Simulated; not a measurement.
# C2H3AlCl2 at 3 levels of theory: results, times and hardware

C2H3AlCl2 has 8 atoms, and is taken here with a charge of +1 and with spin multiplicity 2. A run at the PBE0-D4/def2-TZVP level (191 basis functions) finished in 12 s, on 4 threads of an Arm Neoverse V2, building on an earlier run. Every run below took under a minute.

Neighbour distances: Al–Cl 2.09 to 2.10 Å, Al–C 1.92 Å, C–C 1.34 Å, C–H 1.10 Å. Single points, computed with an electronic-structure code. Settings: def2-TZVP (191 functions); unrestricted; no search from other starts; started from an earlier run. Each one ran with 4 threads of an Arm Neoverse V2.
- PBE-D4: 6.5 s; energy −1240.04594 hartree
- r²SCAN-D4: 19 s; energy −1240.52419 hartree
- PBE0-D4: 12 s; energy −1240.13940 hartree

No ratio to PBE-D4 is drawn for r²SCAN-D4 or PBE0-D4, because of a start from an earlier run.

The PBE0-D4 run was launched with `dft run in.yaml --threads 4 --pin off --events-out ev --progress --plain --max-ram 3916MiB`.

Times are wall-clock times, each measured once on a shared host, where other jobs can slow it. The times of the program are those of a development build of December 2026. Results belong to these settings; their convergence is not shown here.
